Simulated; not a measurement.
# C2HAlSi: results and run times by method

C2HAlSi (SMILES [Al][C]1=[Si]=C1) has 5 atoms, and is taken here as neutral and with spin multiplicity 1. A run at the CCSD(T)/def2-TZVPP level (160 basis functions) took 54 s, on 1 thread of an Intel Xeon at 2.5 GHz (Skylake/Cascade Lake).

Neighbour distances: Si–C 1.84 to 1.97 Å, Al–C 1.96 Å, C–C 1.33 Å, C–H 1.09 Å. Single points, run with an electronic-structure code. Hardware for each run: 1 thread of an Intel Xeon at 2.5 GHz (Skylake/Cascade Lake).

| Method | Basis | Energy (hartree) | Correlation energy (hartree) | HOMO–LUMO gap (eV) | Dipole (D) | Wall time | Notes |
| --- | --- | --- | --- | --- | --- | --- | --- |
| PBE0 | def2-TZVPD (169 functions) | −608.34139 | – | 4.04 | 1.40 | 13 s | also forces |
| CCSD(T) | def2-TZVPP (160 functions) | −607.61844 | −0.51082 | – | – | 54 s | 12 frozen orbitals |

No cost ratio is given, since the runs differ in settings.

Another geometry was used too. Neighbour distances: Si–C 1.86 to 1.98 Å, Al–C 1.95 Å, C–C 1.35 Å, C–H 1.08 Å. Single point, run with an electronic-structure code. Settings: def2-SVP (69 functions); no search from other starts. r²SCAN-D4 took 4.2 s on 1 thread of an Intel Xeon at 2.5 GHz (Skylake/Cascade Lake). Result: energy −608.29292 hartree, HOMO–LUMO gap 2.00 eV.

The CCSD(T)/def2-TZVPP run was launched with `dft run input.yaml --threads 1 --pin off --max-ram 2610MiB --events-out events.jsonl --progress --plain --runs-dir runs`.

Times are wall-clock times, each measured once on a host shared with other jobs, which makes it rough. The program was a development build of December 2026, and later builds may differ in speed. Unless noted, its times include a search for a lower state from other starts. The results hold for the settings shown, and need not be converged.
